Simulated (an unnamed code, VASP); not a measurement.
# Timings for Li6Br6: HSE06 and more

The system is a slab of composition Li6Br6. A run at the HSE06 level (12 atoms, 4×4×1 k mesh) took 68 s in the unnamed code, on 7 threads of an Arm Neoverse V2.

Cell: 12 atoms, edges of 3.826, 3.826 and 26.528 Å, angles of 90°. Single points with forces, populations and analysis of states, computed with the unnamed code. Settings: a 4×4×1 k mesh; no spin polarisation. Each run used 7 threads of an Arm Neoverse V2.
- r²SCAN (plane waves to 500 eV with PAW): 5.7 s; gap 5.85 eV, largest force 0.065 eV/Å
- HSE06 (plane waves to 420 eV with PAW): 68 s; gap 6.12 eV, largest force 0.060 eV/Å

No cost ratio is given, since the runs differ in settings.

The cell is the same as above. Single points with forces and stress, run with VASP 6.6.1. Settings: no spin polarisation. Each one ran with 1 MPI rank on an Intel Xeon.
- PBEsol (plane waves to 650 eV with PAW (Br, Li_sv); 6×6×1 mesh): gap 4.92 eV, largest force 0.006 eV/Å
- r²SCAN (plane waves to 720 eV with PAW (Br, Li_sv); 4×4×1 mesh; also fields on a grid): gap 5.89 eV, largest force 0.066 eV/Å

The HSE06 run was launched with `dft run in.yaml --threads 7 --pin off --max-ram 13300MiB --runs-dir r --events-out ev --progress --plain`.

Times are wall-clock times, each measured once on a host shared with other jobs, which makes it rough. The times of the unnamed code are those of a development build of December 2026. Gaps lie between the cell's highest filled and lowest empty level on the k mesh. Results belong to these settings; their convergence is not shown here.
